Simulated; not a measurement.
# The cost of calculations on Ag6

Ag6 has 6 atoms, and is taken here as neutral and with spin multiplicity 3, which need not be its ground state. A run at the PBE0-D4/def2-TZVPD level (240 basis functions) finished in 35 s, on 4 threads of an Arm Neoverse N1. Every run below took under five minutes.

Neighbour distances: Ag–Ag 2.72 to 2.88 Å. Single points, computed with an electronic-structure code. Settings: def2-TZVPD (240 functions); unrestricted; no search from other starts; core potential. Each run used 4 threads of an Arm Neoverse N1.

| Method | Energy (hartree) | Wall time | Notes |
| --- | --- | --- | --- |
| PBE-D4 | −882.20076 | 16 s | started from an earlier run |
| PBE0-D4 | −882.06589 | 35 s |  |
| ωB97M-V | −881.66855 | 2.0 min | started from an earlier run |

No ratio to PBE-D4 is drawn for PBE0-D4 or ωB97M-V, because of different settings or a start from an earlier run.

The PBE0-D4 run was launched with `dft run in.yaml --threads 4 --pin off --events-out ev --progress --plain --max-ram 8704MiB`.

Times are wall-clock times, each measured once on a host shared with other jobs, which makes it rough. The program was a development build of December 2026, and later builds may differ in speed. The results hold for the settings shown, and need not be converged.
